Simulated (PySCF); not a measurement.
# What BP86 and CAM-B3LYP cost for OsOCl4

OsOCl4 has 6 atoms, and is taken here with a charge of +2 and with spin multiplicity 1. A run at the CAM-B3LYP level (118 basis functions) took 11 s in PySCF, on 2 threads of an Arm Neoverse V1, building on an earlier run. Every run below took under a minute.

Neighbour distances: Os–Cl 2.18 to 2.36 Å, Os–O 1.64 Å. Single points with forces, computed with PySCF 2.14.0. Settings: Os def2-SVP with ECP60, O def2-SVP, Cl def2-SVP (118 functions); density fitting; started from an earlier run. Each run used 2 threads of an Arm Neoverse V1.

| Method | Energy (hartree) | HOMO–LUMO gap (eV) | Wall time |
| --- | --- | --- | --- |
| BP86 | −2005.57845 | 0.55 | 9.1 s |
| TPSS | −2005.35602 | 0.58 | 12 s |
| r²SCAN | −2005.13603 | 0.61 | 12 s |
| CAM-B3LYP | −2005.12138 | 3.89 | 11 s |

No ratio to BP86 is drawn for TPSS, r²SCAN or CAM-B3LYP, because of a start from an earlier run.

The CAM-B3LYP run was launched with `OMP_NUM_THREADS=2 python run.py`.

Times are wall-clock times, each measured once on a shared host, where other jobs can slow it. Results belong to these settings; their convergence is not shown here.
